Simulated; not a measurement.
# What PBEsol and r²SCAN cost for TeSe2

The system is a crystal of composition TeSe2. A relaxation of cell and atoms at the r²SCAN+rVV10 level (6 atoms, 12×12×2 k mesh) needed 3.3 min, on 2 threads of an AMD EPYC 7R13 (Zen 3). Every run below took under five minutes.

Starting cell: 6 atoms, space group P6_3/mmc, edges of 3.740, 3.740 and 12.145 Å, angles of 90°, 90° and 120°, 24.52 Å³ per atom. Relaxation of cell and atoms, computed with an electronic-structure code. Settings: plane waves to 500 eV with PAW; a 12×12×2 k mesh; no spin polarisation. r²SCAN+rVV10 took 3.3 min on 2 threads of an AMD EPYC 7R13 (Zen 3). Result: relaxed volume 27.50 Å³/atom, no gap.

Starting cell: 6 atoms, space group P-3m1, edges of 3.165, 3.165 and 21.536 Å, angles of 90°, 90° and 120°, 31.13 Å³ per atom. Relaxation of cell and atoms, run with an electronic-structure code. Settings: plane waves to 420 eV with PAW; a 9×9×2 k mesh; no spin polarisation. PBEsol took 3.5 min on 2 threads of an AMD EPYC 7R13 (Zen 3). Result: relaxed volume 24.52 Å³/atom, no gap.

The r²SCAN+rVV10 run was launched with `dft run input.yaml --threads 2 --pin off --max-ram 29491MiB --backend cpu --events-out ev --progress --plain --runs-dir out`.

Each time is the wall time of a single run on a host shared with other jobs, which makes it rough. The program was a development build of December 2026, and later builds may differ in speed. Results belong to these settings; their convergence is not shown here.
